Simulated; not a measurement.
How long does CCSDT(Q) take for ZrGe?

ZrGe has 2 atoms, and is taken here with a charge of +1 and with spin multiplicity 2. A run at the CCSDT(Q)/def2-SVP level (63 basis functions) needed 3.0 min, on 1 thread of an Arm Neoverse V1.

Neighbour distances: Zr–Ge 2.46 Å. Single points, computed with an electronic-structure code. Settings: core potential.

Method    Basis                       Energy (hartree)  Correlation energy (hartree)  Wall time  Hardware                                            Notes
LDA       def2-TZVPP (104 functions)  −2120.38641       –                             21 s       1 × NVIDIA H100 + 2 threads, AMD EPYC 7R13 (Zen 3)  unrestricted
PBE       def2-TZVPP (104 functions)  −2123.37032       –                             23 s       1 × NVIDIA H100 + 2 threads, AMD EPYC 7R13 (Zen 3)  unrestricted
r²SCAN    def2-TZVPP (104 functions)  −2123.67785       –                             41 s       1 × NVIDIA H100 + 2 threads, AMD EPYC 7R13 (Zen 3)  unrestricted
HF        def2-TZVPP (104 functions)  −2121.58619       –                             71 s       1 thread, AMD EPYC 7R13 (Zen 3)                     unrestricted
B3LYP     def2-TZVPP (104 functions)  −2123.72646       –                             21 s       1 × NVIDIA H100 + 2 threads, AMD EPYC 7R13 (Zen 3)  unrestricted
PBE0      def2-TZVPP (104 functions)  −2123.38998       –                             23 s       1 × NVIDIA H100 + 2 threads, AMD EPYC 7R13 (Zen 3)  unrestricted
ωB97M-V   def2-TZVPP (104 functions)  −2123.45604       –                             24 s       1 × NVIDIA H100 + 2 threads, AMD EPYC 7R13 (Zen 3)  unrestricted
B2PLYP    def2-TZVPP (104 functions)  −2123.08878       –                             43 s       1 × NVIDIA H100 + 2 threads, AMD EPYC 7R13 (Zen 3)  18 frozen orbitals; unrestricted
RPA@PBE   def2-TZVPP (104 functions)  −2121.81592       −0.30787                      21 s       1 × NVIDIA H100 + 2 threads, AMD EPYC 7R13 (Zen 3)  18 frozen orbitals; unrestricted
CCSD(T)   def2-TZVPP (104 functions)  −2121.73750       −0.20749                      39 s       1 × NVIDIA H100 + 2 threads, AMD EPYC 7R13 (Zen 3)  18 frozen orbitals; restricted open-shell
CCSDT(Q)  def2-SVP (63 functions)     −2121.44013       −0.18819                      3.0 min    1 thread, Arm Neoverse V1                           18 frozen orbitals; restricted open-shell

No ratio to PBE/def2-TZVPP is drawn for the higher levels, because of different hardware or settings or searches for a lower state. ⟨S²⟩ of the unrestricted determinant reaches 2.41, against 0.75 for a pure spin state. The T1 diagnostic reaches 0.067, so coupled cluster is less dependable here than usual.

The CCSDT(Q)/def2-SVP run was launched with:
    dft run in.yaml --threads 1 --pin off --events-out ev --progress --plain --max-ram 2393MiB

Each time is the wall time of a single run on a shared host, where other jobs can slow it. Other jobs may have used the GPU too. The program was a development build of December 2026, and later builds may differ in speed. Unless noted, its times include a search for a lower state from other starts. Results belong to these settings; their convergence is not shown here.
